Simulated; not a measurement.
# What PBEsol and HSE06 cost for BeCu32O16

The system is a supercell of composition BeCu32O16. A run at the HSE06 level (49 atoms, 1×1×1 shifted k mesh) needed 16 s, on one NVIDIA GB200 GPU and 8 threads of an Arm Neoverse V2. Every run below took under a minute.

Cell: 49 atoms, edges of 8.445 Å, angles of 90°, 12.29 Å³ per atom. Single point with forces, populations and analysis of states, computed with an electronic-structure code. Settings: plane waves to 420 eV with PAW; a 1×1×1 shifted k mesh; no spin polarisation; symmetry off. HSE06 took 16 s on one NVIDIA GB200 GPU and 8 threads of an Arm Neoverse V2. Result: gap 1.71 eV, largest force 0.641 eV/Å.

At one k point in this cell, the results of HSE06 may be off. The forces show that the atoms are well away from equilibrium.

Starting cell: 49 atoms, edges of 8.445 Å, angles of 90°, 12.29 Å³ per atom. Its atoms' positions may differ from those above. Relaxation of the atoms, computed with an electronic-structure code. Further output: populations. Settings: plane waves to 420 eV with PAW; a 1×1×1 shifted k mesh; no spin polarisation; symmetry off. PBEsol took 14 s on one NVIDIA GB200 GPU and 8 threads of an Arm Neoverse V2. Result: gap 0.87 eV.

The HSE06 run was launched with `dft run in.yaml --threads 8 --pin off --max-ram 118750MiB --runs-dir r --events-out ev --progress --plain --backend cuda --devices 0, --max-vram 170GiB`.

Each time is the wall time of a single run on a host shared with other jobs, which makes it rough. Other jobs may have used the GPU too. The program was a development build of December 2026, and later builds may differ in speed. Gaps lie between the cell's highest filled and lowest empty level on the k mesh. The 1×1×1 mesh is coarse, and a denser one would cost more. Results belong to these settings; their convergence is not shown here.
